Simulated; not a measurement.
# C5H7NO2: results and run times by method

C5H7NO2 (SMILES COc1conc1C) has 15 atoms, and is taken here as neutral and with spin multiplicity 1. A run at the r²SCAN-D4/def2-SVP level (147 basis functions) took 1.8 s, on 4 threads of an Arm Neoverse V2. Every run below took under ten seconds.

Neighbour distances include: N–O 1.35 Å, C–O 1.35 to 1.41 Å, C–N 1.30 Å, C–C 1.37 to 1.48 Å. Single points, computed with an electronic-structure code. Each run used 4 threads of an Arm Neoverse V2.

| Method | Basis | Energy (hartree) | Wall time | Notes |
| --- | --- | --- | --- | --- |
| r²SCAN-D4 | def2-SVP (147 functions) | −399.35793 | 1.8 s | no search from other starts |
| HF | STO-3G (47 functions) | −392.48992 | 0.18 s |  |

No ratio is drawn from the two times, since the runs differ in settings.

The r²SCAN-D4/def2-SVP run was launched with `dft run input.yaml --threads 4 --pin off --max-ram 7830MiB --events-out events.jsonl --progress --plain --runs-dir runs`.

Times are wall-clock times, each measured once on a host shared with other jobs, which makes it rough. The times of the program are those of a development build of December 2026. Unless noted, its times include a search for a lower state from other starts. The results hold for the settings shown, and need not be converged.
